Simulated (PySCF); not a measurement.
How long does PBE0 take for C6H8O?

C6H8O (SMILES C=C=C=C(C)CO) has 15 atoms, and is taken here as neutral and with spin multiplicity 1. An NMR calculation at the PBE0/6-311G** level (174 basis functions) took 43 s in PySCF, on 1 thread of an Arm Neoverse N1.

Neighbour distances: C–O 1.41 Å, C–C 1.26 to 1.51 Å, O–H 0.96 Å, C–H 1.08 to 1.10 Å. NMR calculations, computed with PySCF 2.14.0 (with in-house routines). Settings: density fitting. Each run used 1 thread of an Arm Neoverse N1.

Method  Basis                     Mean C shielding (ppm)  Mean H shielding (ppm)  HOMO–LUMO gap (eV)  Wall time  Notes
KT3     3-21G (79 functions)      114.3                   30.00                   3.60                15 s
B3LYP   6-31G (79 functions)      93.3                    29.81                   5.02                18 s       also field gradients
PBE0    6-311G** (174 functions)  78.4                    28.79                   5.31                43 s       also fields on a grid

No ratio to KT3/3-21G is drawn for B3LYP/6-31G or PBE0/6-311G**, since the runs differ in settings.

Times are wall-clock times, each measured once on a shared host, where other jobs can slow it. The results hold for the settings shown, and need not be converged.
